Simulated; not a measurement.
Timings for CH2BS: PBE, CCSD(T) and more

CH2BS has 5 atoms, and is taken here with a charge of −1 and with spin multiplicity 1. A run at the CCSD(T)/def2-TZVPPD level (159 basis functions) took 11 s, on 2 threads of an Arm Neoverse V2. Every run below took under a minute.

Neighbour distances: B–S 1.69 Å, B–C 1.42 Å, C–H 1.09 Å. Single points, run with an electronic-structure code. Settings: def2-TZVPPD (159 functions). Hardware for each run: 2 threads of an Arm Neoverse V2.

Method     Energy (hartree)  Correlation energy (hartree)  HOMO–LUMO gap (eV)  Wall time  Notes
PBE-D4     −462.17501        –                             –                   1.1 s
r²SCAN-D4  −462.36907        –                             –                   2.0 s
B3LYP-D4   −462.47026        –                             –                   1.4 s
PBE0-D4    −462.21394        –                             3.71                1.2 s
ωB97M-V    −462.38476        –                             –                   4.7 s
CCSD(T)    −461.80524        −0.49368                      –                   11 s       7 frozen orbitals

On like hardware and at like settings, r²SCAN-D4 took about 2.0 times as long as PBE-D4, ωB97M-V about 4.5 times and CCSD(T) about 10 times.

The CCSD(T) run was launched with:
    dft run in.yaml --threads 2 --pin off --events-out ev --progress --plain --max-ram 4352MiB

Times are wall-clock times, each measured once on a host shared with other jobs, which makes it rough. The times of the program are those of a development build of December 2026. Unless noted, its times include a search for a lower state from other starts. The results hold for the settings shown, and need not be converged.
